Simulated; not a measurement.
The cost of calculations on C4H4BBrSe

C4H4BBrSe (SMILES Bc1ccc(Br)[se]1) has 11 atoms, and is taken here as neutral and with spin multiplicity 1. A run at the CCSD(T)/def2-SVP level (154 basis functions) finished in 2.5 min, on 2 threads of an Intel Xeon at 2.5 GHz (Skylake/Cascade Lake). Every run below took under five minutes.

Neighbour distances include: C–Br 1.87 Å, C–Se 1.86 to 1.89 Å, C–C 1.39 to 1.41 Å, B–C 1.52 Å. Single points, run with an electronic-structure code. Each run used 2 threads of an Intel Xeon at 2.5 GHz (Skylake/Cascade Lake).

Method   Basis                       Energy (hartree)  Correlation energy (hartree)  Wall time  Notes
MP2      def2-TZVPP (307 functions)  −5152.04972       −1.28479                      51 s       23 frozen orbitals
CCSD(T)  def2-SVP (154 functions)    −5151.09600       −1.14246                      2.5 min    23 frozen orbitals

No ratio is drawn from the two times, since the runs differ in settings.

Another geometry was used too. Neighbour distances include: C–Br 1.88 Å, C–Se 1.86 to 1.90 Å, C–C 1.37 to 1.40 Å, B–C 1.52 Å. Single point, computed with an electronic-structure code. Settings: def2-SVP (154 functions); no search from other starts. r²SCAN-D4 took 9.9 s on 2 threads of an Intel Xeon at 2.5 GHz (Skylake/Cascade Lake). Result: energy −5154.50409 hartree, HOMO–LUMO gap 3.41 eV.

The CCSD(T)/def2-SVP run was launched with:
    dft run input.yaml --threads 2 --pin off --max-ram 5220MiB --events-out events.jsonl --progress --plain --runs-dir runs

Times are wall-clock times, each measured once on a host shared with other jobs, which makes it rough. The program was a development build of December 2026, and later builds may differ in speed. Unless noted, its times include a search for a lower state from other starts. The results hold for the settings shown, and need not be converged.
